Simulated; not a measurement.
# Timings for WH2OF6: PBE and PBE0

WH2OF6 has 10 atoms, and is taken here as neutral and with spin multiplicity 1. A geometry optimisation at the PBE0-D4/def2-SVP level (140 basis functions) needed 26 s, on 4 threads of an Arm Neoverse V2.

Neighbour distances at the start: W–F 1.83 to 1.86 Å, W–O 1.91 Å, F–H 0.92 Å, O–H 0.97 Å. No bond of normal length joins WHOF5 and HF, which come within 2.21 Å. Geometry optimisation, computed with an electronic-structure code. Settings: def2-SVP (140 functions); core potential. PBE0-D4 took 26 s on 4 threads of an Arm Neoverse V2. Result: energy −741.65662 hartree, dipole 3.43 D.

Neighbour distances at the start: W–F 1.86 to 1.88 Å, W–O 1.92 Å, F–H 0.93 Å, O–H 0.98 Å. No bond of normal length joins WHOF5 and HF, which come within 2.21 Å. Geometry optimisation, computed with an electronic-structure code. Settings: def2-SVP (140 functions); core potential. PBE-D4 took 20 s on 4 threads of an Intel Xeon Platinum 8488C (Sapphire Rapids). Result: energy −741.75457 hartree, dipole 3.33 D.

The PBE0-D4 run was launched with `dft run input.yaml --threads 4 --pin off --max-ram 5120MiB --backend cpu --events-out ev --progress --plain --runs-dir out`.

Times are wall-clock times, each measured once on a host shared with other jobs, which makes it rough. The times of the program are those of a development build of December 2026. Unless noted, its times include a search for a lower state from other starts. Results belong to these settings; their convergence is not shown here.
